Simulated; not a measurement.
# Bi3O3 at 7 levels of theory: results, times and hardware

Bi3O3 has 6 atoms, and is taken here with a charge of +1 and with spin multiplicity 1. A run at the CCSD(T)/def2-SVP level (120 basis functions) needed 65 s, on 4 threads of an Arm Neoverse V1, building on an earlier run. Every run below took under five minutes.

Neighbour distances: Bi–Bi 3.00 Å, Bi–O 2.11 to 2.29 Å. Single points, run with an electronic-structure code. Settings: no search from other starts; core potential; started from an earlier run. Each one ran with 4 threads of an Arm Neoverse V1.

| Method | Basis | Energy (hartree) | Correlation energy (hartree) | HOMO–LUMO gap (eV) | Wall time | Notes |
| --- | --- | --- | --- | --- | --- | --- |
| PBE-D4 | def2-TZVP (243 functions) | −869.36658 | – | – | 4.2 s | also forces |
| r²SCAN-D4 | def2-TZVP (243 functions) | −869.67500 | – | – | 9.0 s |  |
| B3LYP-D4 | def2-TZVP (243 functions) | −869.70414 | – | 0.85 | 6.5 s |  |
| HSE06-D4 | def2-TZVP (243 functions) | −869.22717 | – | 0.55 | 6.5 s |  |
| PBE0-D4 | def2-TZVP (243 functions) | −869.23904 | – | 1.30 | 8.5 s |  |
| MP2 | def2-TZVP (243 functions) | −867.11983 | −1.99716 | – | 23 s | 15 frozen orbitals |
| CCSD(T) | def2-SVP (120 functions) | −865.72701 | −0.93199 | – | 65 s | 15 frozen orbitals |

No ratio to PBE-D4/def2-TZVP is drawn for the higher levels, since the runs differ in settings.

The CCSD(T)/def2-SVP run was launched with `dft run in.yaml --threads 4 --pin off --events-out ev --progress --plain --max-ram 4787MiB`.

Times are wall-clock times, each measured once on a shared host, where other jobs can slow it. The times of the program are those of a development build of December 2026. The results hold for the settings shown, and need not be converged.
